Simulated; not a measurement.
# How long does PBE0 take for Ni2H?

Ni2H has 3 atoms, and is taken here with a charge of +1 and with spin multiplicity 3, which need not be its ground state. A run at the PBE0-D4/def2-TZVP level (96 basis functions) took 16 s, on 4 threads of an Arm Neoverse N1.

Neighbour distances: Ni–Ni 2.18 Å, Ni–H 1.56 Å. Single points, computed with an electronic-structure code. Settings: def2-TZVP (96 functions); unrestricted; no search from other starts. Hardware for each run: 4 threads of an Arm Neoverse N1.
- PBE-D4 (started from an earlier run): 6.0 s; energy −3016.51488 hartree
- r²SCAN-D4 (started from an earlier run): 19 s; energy −3016.94327 hartree
- PBE0-D4: 16 s; energy −3016.49239 hartree

No ratio to PBE-D4 is drawn for r²SCAN-D4 or PBE0-D4, because of different settings or a start from an earlier run.

The PBE0-D4 run was launched with `dft run in.yaml --threads 4 --pin off --events-out ev --progress --plain --max-ram 3916MiB`.

Times are wall-clock times, each measured once on a host shared with other jobs, which makes it rough. The times of the program are those of a development build of December 2026. Results belong to these settings; their convergence is not shown here.
